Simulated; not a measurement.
# What PBE and PBE0 cost for Al13P13H34

Al13P13H34 has 60 atoms, and is taken here as neutral and with spin multiplicity 3, which need not be its ground state. A run at the PBE0-D4/def2-SVP level (638 basis functions) finished in 20 s, on one NVIDIA H100 GPU and 4 threads of an AMD EPYC 7R13 (Zen 3). Every run below took under a minute.

Neighbour distances: Al–P 2.35 to 2.48 Å, P–H 1.42 to 1.43 Å, Al–H 1.58 to 1.62 Å. Single points, computed with an electronic-structure code. Settings: def2-SVP (638 functions); unrestricted; no search from other starts; density fitting. Each one ran with one NVIDIA H100 GPU and 4 threads of an AMD EPYC 7R13 (Zen 3).

| Method | Energy (hartree) | Wall time | Notes |
| --- | --- | --- | --- |
| PBE-D4 | −7604.06375 | 9.5 s | started from an earlier run |
| PBE0-D4 | −7604.80842 | 20 s |  |

No ratio is drawn from the two times, since the runs differ in settings.

The PBE0-D4 run was launched with `dft run in.yaml --threads 4 --pin off --events-out ev --progress --plain --max-ram 46080MiB --backend cuda --devices 0, --max-vram 37GiB`.

Times are wall-clock times, each measured once on a host shared with other jobs, which makes it rough. Other jobs may have used the GPU too. The times of the program are those of a development build of December 2026. The results hold for the settings shown, and need not be converged.
